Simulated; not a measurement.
# How long does r²SCAN take for ScNbOs2?

The system is a crystal of composition ScNbOs2. A relaxation of cell and atoms at the r²SCAN level (4 atoms, 12×12×12 k mesh) needed 74 s, on 1 thread of an Arm Neoverse V2. Every run below took under five minutes.

Starting cell: 4 atoms, space group Fm-3m, edges of 4.515 Å, angles of 60°, 16.27 Å³ per atom. Relaxations of cell and atoms, computed with an electronic-structure code. Settings: a 12×12×12 k mesh; no spin polarisation.
- PBE (plane waves to 420 eV with PAW): 37 s on 1 thread of an Arm Neoverse V1; relaxed volume 16.29 Å³/atom, no gap
- r²SCAN (plane waves to 500 eV with PAW): 74 s on 1 thread of an Arm Neoverse V2; relaxed volume 16.11 Å³/atom, no gap

No ratio is drawn from the two times, since the runs differ in hardware and settings.

The r²SCAN run was launched with `dft run input.yaml --threads 1 --pin off --max-ram 2560MiB --backend cpu --events-out ev --progress --plain --runs-dir out`.

Each time is the wall time of a single run on a host shared with other jobs, which makes it rough. The program was a development build of December 2026, and later builds may differ in speed. The results hold for the settings shown, and need not be converged.
